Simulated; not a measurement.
The cost of calculations on B6P4Cl6

B6P4Cl6 has 16 atoms, and is taken here with a charge of −1 and with spin multiplicity 2. A run at the PBE0-D4/def2-SVP level (264 basis functions) finished in 47 s, on 4 threads of an Arm Neoverse V1.

Neighbour distances: B–Cl 1.76 to 1.77 Å, B–P 1.93 to 1.97 Å. Single points, run with an electronic-structure code. Settings: def2-SVP (264 functions); unrestricted; no search from other starts. Each one ran with 4 threads of an Arm Neoverse V1.

Method   Energy (hartree)  Wall time  Notes
PBE-D4   −4272.79697       22 s       started from an earlier run
PBE0-D4  −4273.15988       47 s

No ratio is drawn from the two times, since the runs differ in settings.

The PBE0-D4 run was launched with:
    dft run in.yaml --threads 4 --pin off --events-out ev --progress --plain --max-ram 6963MiB

Each time is the wall time of a single run on a shared host, where other jobs can slow it. The program was a development build of December 2026, and later builds may differ in speed. Results belong to these settings; their convergence is not shown here.
